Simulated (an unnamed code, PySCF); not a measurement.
# What B3LYP cost for C2H3ClSSi

C2H3ClSSi has 8 atoms, and is taken here with a charge of +1 and with spin multiplicity 2. A run at the B3LYP-D3(BJ)-ATM/def2-TZVPP level (230 basis functions) finished in 8.5 s in the unnamed code, on 2 threads of an Arm Neoverse V1.

Neighbour distances include: Si–Cl 2.05 Å, C–S 1.79 to 1.90 Å, Si–C 1.82 Å, C–C 1.28 Å. Single point, computed with PySCF 2.14.0. Settings: aug-cc-pVDZ (154 functions); unrestricted HF. Result: energy −1223.16002 hartree.

Another geometry was used too. Neighbour distances include: Si–Cl 2.01 Å, C–S 1.77 to 1.84 Å, Si–C 1.86 Å, C–C 1.26 Å. The geometry need not be a minimum. Single point with forces, computed with the unnamed code. Settings: def2-TZVPP (230 functions); unrestricted; density fitting. B3LYP-D3(BJ)-ATM took 8.5 s on 2 threads of an Arm Neoverse V1. Result: energy −1225.70333 hartree.

The B3LYP-D3(BJ)-ATM/def2-TZVPP run was launched with `dft run in.yaml --threads 2 --pin off --events-out ev --progress --plain --max-ram 4352MiB`.

Each time is the wall time of a single run on a host shared with other jobs, which makes it rough. The times of the unnamed code are those of a development build of December 2026. Unless noted, its times include a search for a lower state from other starts. The results hold for the settings shown, and need not be converged.
